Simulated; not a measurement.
# Timings for C7H5ClS: r²SCAN, CCSD(T) and more

C7H5ClS (SMILES CC#CC#CC(=S)CCl) has 14 atoms, and is taken here as neutral and with spin multiplicity 1. A run at the CCSD(T)/def2-SVP level (159 basis functions) took 15 s, on 4 threads of an Intel Xeon 6975P-C (Granite Rapids). Every run below took under a minute.

Neighbour distances: C–Cl 1.80 Å, C–S 1.65 Å, C–C 1.23 to 1.51 Å, C–H 1.10 Å. Single points, computed with an electronic-structure code. Each one ran with 4 threads of an Intel Xeon 6975P-C (Granite Rapids).

| Method | Basis | Energy (hartree) | Correlation energy (hartree) | Wall time | Notes |
| --- | --- | --- | --- | --- | --- |
| MP2 | def2-TZVPP (371 functions) | −1126.44501 | −1.45580 | 11 s | 17 frozen orbitals |
| CCSD(T) | def2-SVP (159 functions) | −1125.67869 | −1.28157 | 15 s | 17 frozen orbitals |

No ratio is drawn from the two times, since the runs differ in settings.

Another geometry was used too. Neighbour distances: C–Cl 1.79 Å, C–S 1.64 Å, C–C 1.21 to 1.50 Å, C–H 1.09 Å. Single point, run with an electronic-structure code. Settings: def2-SVP (159 functions); no search from other starts. r²SCAN-D4 took 1.1 s on 4 threads of an Intel Xeon 6975P-C (Granite Rapids). Result: energy −1127.32811 hartree.

The CCSD(T)/def2-SVP run was launched with `dft run input.yaml --threads 4 --pin off --max-ram 7830MiB --events-out events.jsonl --progress --plain --runs-dir runs`.

Each time is the wall time of a single run on a host shared with other jobs, which makes it rough. The times of the program are those of a development build of December 2026. Unless noted, its times include a search for a lower state from other starts. The results hold for the settings shown, and need not be converged.
